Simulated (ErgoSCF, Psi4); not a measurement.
# The cost of calculations on CH2BF

CH2BF has 5 atoms, and is taken here with a charge of +1 and with spin multiplicity 2. A run at the MP2/def2-TZVP level (105 basis functions) finished in 3.3 s in Psi4, on 1 thread of an AMD EPYC 7R43 (Zen 3). Every run below took under five minutes.

Neighbour distances: C–F 1.31 Å, B–C 1.47 Å, B–H 1.17 to 1.18 Å. Single point, computed with ErgoSCF 3.8. Settings: 6-311G** (66 functions); unrestricted. B3LYP took 85 s on 1 thread of an Intel Xeon at 2.5 GHz (Skylake/Cascade Lake). Result: energy −163.53047 hartree.

Another geometry was used too. Neighbour distances: C–F 1.30 Å, B–C 1.51 Å, B–H 1.19 Å. Single point, run with Psi4 1.11. Settings: def2-TZVP (105 functions); unrestricted; density fitting; density fitting for correlation. MP2 (3 frozen orbitals) took 3.3 s on 1 thread of an AMD EPYC 7R43 (Zen 3). Result: energy −163.17685 hartree, correlation energy −0.44523 hartree.

The MP2/def2-TZVP run was launched with `psi4 job.dat job.out -n 1`.

Each time is the wall time of a single run on a host shared with other jobs, which makes it rough. Results belong to these settings; their convergence is not shown here.
